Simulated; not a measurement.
How long does HSE06 take for Ta7AsO19?

The system is a supercell of composition Ta7AsO19. A run at the HSE06 level (27 atoms, 1×1×1 shifted k mesh) finished in 41 s, on 8 threads of an Arm Neoverse V1, building on an earlier run.

Cell: 27 atoms, edges of 12.505, 6.727 and 13.272 Å, angles of 68.6°, 30.1° and 81.3°, 18.07 Å³ per atom. Single points with forces, computed with an electronic-structure code. Settings: a 1×1×1 shifted k mesh; no spin polarisation. Each one ran with 8 threads of an Arm Neoverse V1.

Method  Basis                         Gap (eV)  Largest force (eV/Å)  Wall time  Notes
PBEsol  PAW (an earlier set), 550 eV  3.09      0.016                 4.8 s
r²SCAN  PAW (an earlier set), 500 eV  3.51      0.365                 6.9 s
HSE06   PAW (an earlier set), 420 eV  4.40      0.669                 41 s       started from an earlier run; also populations and analysis of states

No ratio to PBEsol is drawn for r²SCAN or HSE06, since the runs differ in settings.

The HSE06 run was launched with:
    dft run input.yaml --threads 8 --pin off --max-ram 19783MiB --backend cpu --events-out ev --progress --plain --runs-dir out

Times are wall-clock times, each measured once on a host shared with other jobs, which makes it rough. The times of the program are those of a development build of December 2026. Gaps lie between the cell's highest filled and lowest empty level on the k mesh. The 1×1×1 mesh is coarse, and a denser one would cost more. The results hold for the settings shown, and need not be converged.
